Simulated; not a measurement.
How long does r²SCAN take for Al2Si2O7?

The system is a periodic cell of composition Al2Si2O7. A run at the r²SCAN level (22 atoms, 5×5×3 k mesh) took 45 s, on 1 thread of an Intel Xeon Platinum 8488C (Sapphire Rapids). Every run below took under five minutes.

Starting cell: 22 atoms, space group C2/c, edges of 5.151, 5.151 and 9.395 Å, angles of 104.2°, 104.2° and 95.9°, 10.49 Å³ per atom. Relaxation of the atoms, computed with an electronic-structure code. Further output: populations and field gradients. Settings: plane waves to 420 eV with PAW; a 5×5×3 k mesh; no spin polarisation. PBE took 74 s on 1 thread of an Intel Xeon Platinum 8488C (Sapphire Rapids). Result: gap 5.33 eV.

Cell: 22 atoms, space group C2/c, edges of 5.151, 5.151 and 9.395 Å, angles of 104.2°, 104.2° and 95.9°, 10.49 Å³ per atom. Single point with forces, stress, populations and field gradients, computed with an electronic-structure code. Settings: plane waves to 500 eV with PAW; a 5×5×3 k mesh; no spin polarisation. r²SCAN took 45 s on 1 thread of an Intel Xeon Platinum 8488C (Sapphire Rapids). Result: gap 6.07 eV, pressure −1.7 GPa, largest force 0.335 eV/Å.

The r²SCAN run was launched with:
    dft run input.yaml --threads 1 --pin off --max-ram 3072MiB --backend cpu --events-out ev --progress --plain --runs-dir out

Each time is the wall time of a single run on a shared host, where other jobs can slow it. The program was a development build of December 2026, and later builds may differ in speed. Gaps are read on the k mesh, which can miss the band edges. Results belong to these settings; their convergence is not shown here.
